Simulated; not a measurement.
# How long does HSE06 take for GaN?

The system is a sheet of composition GaN. A run at the HSE06 level (2 atoms, 6×6×1 k mesh) needed 6.8 s, on 4 threads of an Intel Xeon 6975P-C (Granite Rapids).

Cell: 2 atoms, edges of 3.178, 3.178 and 16.000 Å, angles of 90°, 90° and 120°. Single points with fields on a grid, computed with an electronic-structure code. Settings: no spin polarisation.
- PBE (plane waves to 420 eV with PAW (an earlier set); 12×12×1 mesh; also forces): 1.7 s on 2 threads of an Intel Xeon 6975P-C (Granite Rapids); gap 2.34 eV
- r²SCAN (plane waves to 500 eV with PAW (an earlier set); 12×12×1 mesh; also forces): 2.4 s on 4 threads of an Intel Xeon 6975P-C (Granite Rapids); gap 2.77 eV
- HSE06 (plane waves to 420 eV with PAW (an earlier set); 6×6×1 mesh): 6.8 s on 4 threads of an Intel Xeon 6975P-C (Granite Rapids); gap 3.58 eV
- PBE0 (plane waves to 420 eV with PAW (an earlier set); 6×6×1 mesh): 7.3 s on 4 threads of an Intel Xeon 6975P-C (Granite Rapids); gap 4.31 eV

No ratio to PBE is drawn for r²SCAN, HSE06 or PBE0, since the runs differ in hardware and settings.

Another structure of this composition, at the start: 2 atoms, edges of 3.200, 3.200 and 14.000 Å, angles of 90°, 90° and 120°. Relaxations of the atoms and part of the cell, run with an electronic-structure code. Further output: fields on a grid. Settings: a 12×12×1 k mesh; no spin polarisation. Each one ran with 2 threads of an Intel Xeon 6975P-C (Granite Rapids).
- PBE (plane waves to 420 eV with PAW (an earlier set)): 9.4 s; gap 2.16 eV
- r²SCAN (plane waves to 500 eV with PAW (an earlier set)): 21 s; gap 2.75 eV

No ratio is drawn from the two times, since the runs differ in settings.

The HSE06 run was launched with `dft run input.yaml --threads 4 --pin off --max-ram 10240MiB --backend cpu --events-out ev --progress --plain --runs-dir out`.

Each time is the wall time of a single run on a host shared with other jobs, which makes it rough. The program was a development build of December 2026, and later builds may differ in speed. Gaps are read on the k mesh, which can miss the band edges. The results hold for the settings shown, and need not be converged.
